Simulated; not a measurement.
# The cost of calculations on C4H9AlS

C4H9AlS (SMILES C=C[CH2][Al]([CH3])[SH]) has 15 atoms, and is taken here as neutral and with spin multiplicity 1. A run at the CCSD(T)/def2-SVP level (137 basis functions) needed 22 s, on 2 threads of an Intel Xeon Platinum 8259CL (Cascade Lake).

Neighbour distances include: Al–S 2.19 Å, Al–C 1.95 to 1.98 Å, C–C 1.34 to 1.49 Å, S–H 1.36 Å. Single points, computed with an electronic-structure code. Hardware for each run: 2 threads of an Intel Xeon Platinum 8259CL (Cascade Lake).

| Method | Basis | Energy (hartree) | Correlation energy (hartree) | HOMO–LUMO gap (eV) | Dipole (D) | Wall time | Notes |
| --- | --- | --- | --- | --- | --- | --- | --- |
| PBE0 | def2-SVPD (203 functions) | −797.75150 | – | 6.14 | 1.97 | 9.6 s | also forces |
| MP2 | def2-TZVPP (334 functions) | −797.21096 | −0.93456 | – | – | 15 s | 14 frozen orbitals |
| CCSD(T) | def2-SVP (137 functions) | −796.73274 | −0.85016 | – | – | 22 s | 14 frozen orbitals |

No ratio to PBE0/def2-SVPD is drawn for MP2/def2-TZVPP or CCSD(T)/def2-SVP, since the runs differ in settings.

Another geometry was used too. Neighbour distances include: Al–S 2.21 Å, Al–C 1.98 to 2.02 Å, C–C 1.33 to 1.49 Å, S–H 1.33 Å. Single point, run with an electronic-structure code. Settings: def2-SVP (137 functions); no search from other starts. r²SCAN-D4 took 3.9 s on 2 threads of an Intel Xeon Platinum 8259CL (Cascade Lake). Result: energy −798.02962 hartree, HOMO–LUMO gap 4.57 eV.

The CCSD(T)/def2-SVP run was launched with `dft run input.yaml --threads 2 --pin off --max-ram 5220MiB --events-out events.jsonl --progress --plain --runs-dir runs`.

Times are wall-clock times, each measured once on a host shared with other jobs, which makes it rough. The program was a development build of December 2026, and later builds may differ in speed. Unless noted, its times include a search for a lower state from other starts. Results belong to these settings; their convergence is not shown here.
